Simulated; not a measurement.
# CuCl4: results and run times by method

CuCl4 (SMILES [Cl][Cu-2]([Cl])([Cl])[Cl]) has 5 atoms, and is taken here with a charge of −2 and with spin multiplicity 2. A geometry optimisation at the B3LYP-D4/def2-TZVPPD level (271 basis functions) took 2.5 min, on 4 threads of an Arm Neoverse V1.

Neighbour distances at the start: Cu–Cl 2.36 Å. Geometry optimisations, run with an electronic-structure code. Settings: unrestricted.
- PBE-D4 (def2-SVPD, 142 functions): 36 s on 4 threads of an Arm Neoverse V1; energy −3479.77290 hartree
- r²SCAN-D4 (def2-TZVPPD, 271 functions): 2.5 min on 4 threads of an Arm Neoverse V1; energy −3481.47908 hartree
- HF (def2-SVPD, 142 functions): 77 s on 4 threads of an Arm Neoverse V1; energy −3476.41567 hartree
- B3LYP-D4 (def2-TZVPPD, 271 functions): 2.5 min on 4 threads of an Arm Neoverse V1; energy −3481.72544 hartree
- PBE0-D4 (def2-TZVPPD, 271 functions): 1.8 min on 4 threads of an AMD EPYC 9R14 (Zen 4); energy −3480.75414 hartree

No ratio to PBE-D4/def2-SVPD is drawn for r²SCAN-D4/def2-TZVPPD, B3LYP-D4/def2-TZVPPD or PBE0-D4/def2-TZVPPD, since the runs differ in hardware or settings.

The B3LYP-D4/def2-TZVPPD run was launched with `dft run input.yaml --threads 4 --pin off --max-ram 10240MiB --backend cpu --events-out ev --progress --plain --runs-dir out`.

Each time is the wall time of a single run on a host shared with other jobs, which makes it rough. The times of the program are those of a development build of December 2026. Unless noted, its times include a search for a lower state from other starts. Results belong to these settings; their convergence is not shown here.
